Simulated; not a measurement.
# What PBE and PBE0 cost for Ge2Br4

Ge2Br4 has 6 atoms, and is taken here with a charge of −1 and with spin multiplicity 2. A run at the PBE0-D4/def2-SVP level (192 basis functions) finished in 30 s, on 4 threads of an Arm Neoverse V2. Every run below took under a minute.

Neighbour distances: Ge–Br 2.37 to 2.66 Å. Single points, run with an electronic-structure code. Settings: def2-SVP (192 functions); unrestricted; no search from other starts. Each run used 4 threads of an Arm Neoverse V2.
- PBE-D4 (started from an earlier run): 7.5 s; energy −14446.95024 hartree
- revPBE-D4 (started from an earlier run): 10 s; energy −14447.92551 hartree
- PBE0-D4: 30 s; energy −14447.39778 hartree

No ratio to PBE-D4 is drawn for PBE0-D4, since the runs differ in settings. The highest filled level lies above zero in at least one run, where the extra charge is then held only by the finite basis.

The PBE0-D4 run was launched with `dft run in.yaml --threads 4 --pin off --events-out ev --progress --plain --max-ram 4787MiB`.

Times are wall-clock times, each measured once on a shared host, where other jobs can slow it. The program was a development build of December 2026, and later builds may differ in speed. The results hold for the settings shown, and need not be converged.
